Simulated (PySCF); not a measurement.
# C3H11GaOSi at 2 levels of theory: results, times and hardware

C3H11GaOSi (SMILES C[Si](C)(C)[O][GaH2]) has 17 atoms, and is taken here as neutral and with spin multiplicity 1. A TDDFT calculation at the PBE0/def2-SVPD level (233 basis functions) finished in 53 s in PySCF, on 1 thread of an Intel Xeon Platinum 8488C (Sapphire Rapids).

Neighbour distances include: Ga–O 1.72 Å, Si–O 1.66 Å, Si–C 1.91 Å, Ga–H 1.55 Å. TDDFT calculation with polarisability and fields on a grid, run with PySCF 2.14.0 (with in-house routines). Settings: def2-SVPD (233 functions); density fitting. PBE0 (6 singlets and 2 triplets) took 53 s on 1 thread of an Intel Xeon Platinum 8488C (Sapphire Rapids). Result: lowest singlet excitation 5.08 eV, HOMO–LUMO gap 6.46 eV.

Another geometry was used too. Neighbour distances include: Ga–O 1.78 Å, Si–O 1.67 Å, Si–C 1.87 to 1.88 Å, Ga–H 1.56 to 1.57 Å. TDDFT calculation with polarisability, computed with PySCF 2.14.0 (with in-house routines). Settings: def2-SVPD (233 functions); density fitting; continuum solvent, water. CAM-B3LYP (6 singlets) took 2.0 min on 1 thread of an Intel Xeon at 2.5 GHz. Result: lowest singlet excitation 5.67 eV, HOMO–LUMO gap 9.12 eV.

Each time is the wall time of a single run on a shared host, where other jobs can slow it. Results belong to these settings; their convergence is not shown here.
